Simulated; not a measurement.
# The cost of calculations on Hf3SnTe8

The system is a crystal of composition Hf3SnTe8. A run at the r²SCAN level (12 atoms, 12×12×2 k mesh) took 5.1 min, on 4 threads of an Arm Neoverse V2.

Cell: 12 atoms, space group P-3m1, edges of 4.023, 4.023 and 28.984 Å, angles of 90°, 90° and 120°, 33.85 Å³ per atom. Single points with forces and stress, computed with an electronic-structure code. Settings: no spin polarisation. Each one ran with 4 threads of an Arm Neoverse V2.

| Method | Basis | k mesh | Gap (eV) | Pressure (GPa) | Largest force (eV/Å) | Wall time | Notes |
| --- | --- | --- | --- | --- | --- | --- | --- |
| PBE | PAW, 420 eV | 6×6×1 | none | 0.0 | 0.029 | 6.3 s |  |
| r²SCAN | PAW, 500 eV | 12×12×2 | none | −0.6 | 0.292 | 5.1 min | also bands on a path, DOS, populations and fields on a grid |

No cost ratio is given, since the runs differ in settings.

The r²SCAN run was launched with `dft run input.yaml --threads 4 --pin off --max-ram 8192MiB --backend cpu --events-out ev --progress --plain --runs-dir out`.

Times are wall-clock times, each measured once on a shared host, where other jobs can slow it. The times of the program are those of a development build of December 2026. The results hold for the settings shown, and need not be converged.
